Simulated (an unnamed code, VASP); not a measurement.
In4As3N at 3 levels of theory: results, times and hardware

The system is a crystal of composition In4As3N. A run at the HSE06 level (8 atoms, 4×2×2 k mesh) needed 2.5 min in the unnamed code, on 4 threads of an Intel Xeon Platinum 8175M (Skylake).

Cell: 8 atoms, space group Amm2, edges of 4.102, 7.162 and 7.162 Å, angles of 70.7°, 90° and 90°, 24.82 Å³ per atom. Single points with forces, stress and bands on a path, computed with the unnamed code. Settings: no spin polarisation. Each one ran with 4 threads of an Intel Xeon Platinum 8175M (Skylake).

Method  Basis        k mesh  Gap (eV)  Pressure (GPa)  Largest force (eV/Å)  Wall time  Notes
PBE     PAW, 420 eV  6×4×4   none      2.3             0.098                 20 s
r²SCAN  PAW, 500 eV  6×4×4   none      0.0             0.001                 19 s
HSE06   PAW, 420 eV  4×2×2   0.22      −0.2            0.094                 2.5 min    also fields on a grid

No ratio to PBE is drawn for r²SCAN or HSE06, since the runs differ in settings.

The cell is the same as above. Single points with forces and stress, computed with VASP 6.6.1. Settings: no spin polarisation. Hardware for each run: 1 MPI rank on an Intel Xeon.

Method  Basis                      k mesh  Gap (eV)  Pressure (GPa)  Largest force (eV/Å)  Notes
PBE     PAW (As, In_d, N), 600 eV  6×4×4   none      2.4             0.101                 also fields on a grid
r²SCAN  PAW (As, In_d, N), 660 eV  6×4×4   none      0.1             0.030                 also fields on a grid
HSE06   PAW (As, In_d, N), 520 eV  4×2×2   0.22      −0.3            0.093

Starting cell: 8 atoms, space group Amm2, edges of 4.146, 7.255 and 7.255 Å, angles of 70.6°, 90° and 90°, 25.74 Å³ per atom. Relaxation of cell and atoms, computed with the unnamed code. Settings: plane waves to 500 eV with PAW; a 6×4×4 k mesh; no spin polarisation. r²SCAN took 82 s on 4 threads of an Intel Xeon Platinum 8175M (Skylake). Result: relaxed volume 24.82 Å³/atom, no gap.

The HSE06 (unnamed code) run was launched with:
    dft run input.yaml --threads 4 --pin off --max-ram 6451MiB --backend cpu --events-out ev --progress --plain --runs-dir out

Times are wall-clock times, each measured once on a host shared with other jobs, which makes it rough. The times of the unnamed code are those of a development build of December 2026. Gaps are read on the k mesh, which can miss the band edges. Results belong to these settings; their convergence is not shown here.
